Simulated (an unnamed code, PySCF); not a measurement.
# The cost of calculations on BSiH4SOCl

BSiH4SOCl (SMILES [SiH3]OB(S)Cl) has 9 atoms, and is taken here as neutral and with spin multiplicity 1. A run at the CCSD(T)/def2-TZVPP level (244 basis functions) needed 2.1 min in the unnamed code, on 4 threads of an Arm Neoverse V1.

Neighbour distances include: Si–O 1.66 Å, B–Cl 1.77 Å, B–S 1.81 Å, B–O 1.34 Å. Single points, run with the unnamed code. Each run used 4 threads of an Arm Neoverse V1.

| Method | Basis | Energy (hartree) | Correlation energy (hartree) | HOMO–LUMO gap (eV) | Dipole (D) | Wall time | Notes |
| --- | --- | --- | --- | --- | --- | --- | --- |
| BLYP-D4 | def2-TZVPP (244 functions) | −1250.58211 | – | 5.53 | – | 2.2 s |  |
| revPBE-D4 | def2-TZVPP (244 functions) | −1250.36836 | – | 5.59 | – | 2.2 s |  |
| B97M-V | def2-TZVPP (244 functions) | −1250.29874 | – | 6.13 | – | 9.0 s |  |
| r²SCAN-D4 | def2-TZVPP (244 functions) | −1250.46733 | – | 6.17 | 1.10 | 5.5 s | also forces |
| BHLYP-D4 | def2-TZVPP (244 functions) | −1250.56754 | – | 9.66 | – | 3.7 s |  |
| HSE06-D4 | def2-TZVPP (244 functions) | −1250.05051 | – | 6.93 | – | 3.8 s |  |
| PBE0-D4 | def2-TZVPP (244 functions) | −1250.07792 | – | 7.70 | – | 3.6 s |  |
| PBE-QIDH | def2-TZVPP (244 functions) | −1249.80681 | – | – | – | 6.0 s | 17 frozen orbitals |
| MP2 | def2-QZVPP (444 functions) | −1249.01611 | −0.88800 | – | – | 20 s | 17 frozen orbitals |
| RPA@PBE | def2-TZVPP (244 functions) | −1249.39724 | −1.37379 | – | – | 4.9 s | 17 frozen orbitals |
| CCSD(T) | def2-TZVPP (244 functions) | −1248.99905 | −0.90895 | – | – | 2.1 min | 17 frozen orbitals |

At the same numerical settings on the same kind of machine, PBE-QIDH/def2-TZVPP took about 2.7 times as long as BLYP-D4/def2-TZVPP, RPA@PBE/def2-TZVPP about 2.2 times and CCSD(T)/def2-TZVPP about 57 times. No ratio to BLYP-D4/def2-TZVPP is drawn for r²SCAN-D4/def2-TZVPP or MP2/def2-QZVPP, since the runs differ in settings.

Neighbour distances include: Si–O 1.66 Å, B–Cl 1.77 Å, B–S 1.81 Å, B–O 1.34 Å. Single points with forces, computed with PySCF 2.14.0. Hardware for each run: 1 thread of an Intel Xeon at 2.7 GHz.

| Method | Basis | Energy (hartree) | Correlation energy (hartree) | HOMO–LUMO gap (eV) | Dipole (D) | Notes |
| --- | --- | --- | --- | --- | --- | --- |
| PBE | 6-31G* (90 functions) | −1249.80653 | – | 5.67 | 1.28 |  |
| M06-2X | def2-TZVP (197 functions) | −1250.50976 | – | 9.66 | 1.22 |  |
| MP2 | def2-TZVP (197 functions) | −1248.88752 | −0.79848 | – | – | 17 frozen orbitals |

The CCSD(T)/def2-TZVPP run was launched with `dft run in.yaml --threads 4 --pin off --events-out ev --progress --plain --max-ram 10444MiB`.

Times are wall-clock times, each measured once on a shared host, where other jobs can slow it. The unnamed code was a development build of December 2026, and later builds may differ in speed. Unless noted, its times include a search for a lower state from other starts. The results hold for the settings shown, and need not be converged.
